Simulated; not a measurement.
C5H8ClNO at 3 levels of theory: results, times and hardware

C5H8ClNO (SMILES CC(=O)N=CCCCl) has 16 atoms, and is taken here as neutral and with spin multiplicity 1. A run at the CCSD(T)/def2-SVP level (156 basis functions) finished in 2.8 min, on 2 threads of an Intel Xeon at 2.5 GHz (Skylake/Cascade Lake).

Neighbour distances include: C–Cl 1.81 Å, C–O 1.21 Å, C–N 1.27 to 1.40 Å, C–C 1.51 to 1.52 Å. Single points, run with an electronic-structure code. Each run used 2 threads of an Intel Xeon at 2.5 GHz (Skylake/Cascade Lake).

Method   Basis                       Energy (hartree)  Correlation energy (hartree)  Wall time  Notes
MP2      def2-TZVPP (371 functions)  −784.38070        −1.44281                      60 s       12 frozen orbitals
CCSD(T)  def2-SVP (156 functions)    −783.67412        −1.26440                      2.8 min    12 frozen orbitals

No cost ratio is given, since the runs differ in settings.

Another geometry was used too. Neighbour distances include: C–Cl 1.79 Å, C–O 1.21 Å, C–N 1.25 to 1.36 Å, C–C 1.49 to 1.52 Å. Single point, computed with an electronic-structure code. Settings: def2-SVP (156 functions); no search from other starts. r²SCAN-D4 took 8.8 s on 2 threads of an Intel Xeon at 2.5 GHz (Skylake/Cascade Lake). Result: energy −784.91051 hartree, HOMO–LUMO gap 4.11 eV.

The CCSD(T)/def2-SVP run was launched with:
    dft run input.yaml --threads 2 --pin off --max-ram 5220MiB --events-out events.jsonl --progress --plain --runs-dir runs

Times are wall-clock times, each measured once on a host shared with other jobs, which makes it rough. The times of the program are those of a development build of December 2026. Unless noted, its times include a search for a lower state from other starts. Results belong to these settings; their convergence is not shown here.
